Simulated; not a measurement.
GeSbH3F at 2 levels of theory: results, times and hardware

GeSbH3F (SMILES [F][SbH2+][GeH]) has 6 atoms, and is taken here with a charge of +1 and with spin multiplicity 1. A run at the r²SCAN-D4/def2-SVP level (87 basis functions) took 4.2 s, on 1 thread of an Intel Xeon at 2.5 GHz (Skylake/Cascade Lake). Every run below took under ten seconds.

Neighbour distances: Ge–Sb 2.79 Å, Sb–F 1.94 Å, Sb–H 1.67 Å, Ge–H 1.61 Å. Single points, run with an electronic-structure code. Each run used 1 thread of an Intel Xeon at 2.5 GHz (Skylake/Cascade Lake).

Method     Basis                    Energy (hartree)  HOMO–LUMO gap (eV)  Wall time  Notes
r²SCAN-D4  def2-SVP (87 functions)  −2418.26796       2.80                4.2 s      no search from other starts; core potential
HF         STO-3G (53 functions)    −8402.65891       –                   1.7 s

No ratio is drawn from the two times, since the runs differ in settings.

The r²SCAN-D4/def2-SVP run was launched with:
    dft run input.yaml --threads 1 --pin off --max-ram 2610MiB --events-out events.jsonl --progress --plain --runs-dir runs

Each time is the wall time of a single run on a host shared with other jobs, which makes it rough. The program was a development build of December 2026, and later builds may differ in speed. Unless noted, its times include a search for a lower state from other starts. Results belong to these settings; their convergence is not shown here.
